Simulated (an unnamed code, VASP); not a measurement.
# CaY2Te4: PBEsol and r²SCAN

The system is a crystal of composition CaY2Te4. A relaxation of cell and atoms at the r²SCAN+rVV10 level (7 atoms, 6×6×6 k mesh) finished in 2.3 min in the unnamed code, on 4 threads of an Arm Neoverse V2.

Starting cell: 7 atoms, space group I-42m, edges of 8.312 Å, angles of 133.8°, 133.8° and 67.5°, 42.07 Å³ per atom. Relaxation of cell and atoms, computed with the unnamed code. Settings: plane waves to 500 eV with PAW; a 6×6×6 k mesh; no spin polarisation. r²SCAN+rVV10 took 2.3 min on 4 threads of an Arm Neoverse V2. Result: relaxed volume 43.22 Å³/atom, gap 2.32 eV.

The cell is the same as at the start above. Single point with forces and stress, computed with VASP 6.6.1. Settings: plane waves to 500 eV with PAW (Ca_sv, Te, Y_sv); a 6×6×6 k mesh; no spin polarisation; PBEsol. Result: gap 1.98 eV, pressure 0.1 GPa, largest force 0.009 eV/Å.

The r²SCAN+rVV10 run was launched with `dft run input.yaml --threads 4 --pin off --max-ram 4608MiB --backend cpu --events-out ev --progress --plain --runs-dir out`.

Each time is the wall time of a single run on a host shared with other jobs, which makes it rough. The times of the unnamed code are those of a development build of December 2026. Gaps are read on the k mesh, which can miss the band edges. Results belong to these settings; their convergence is not shown here.
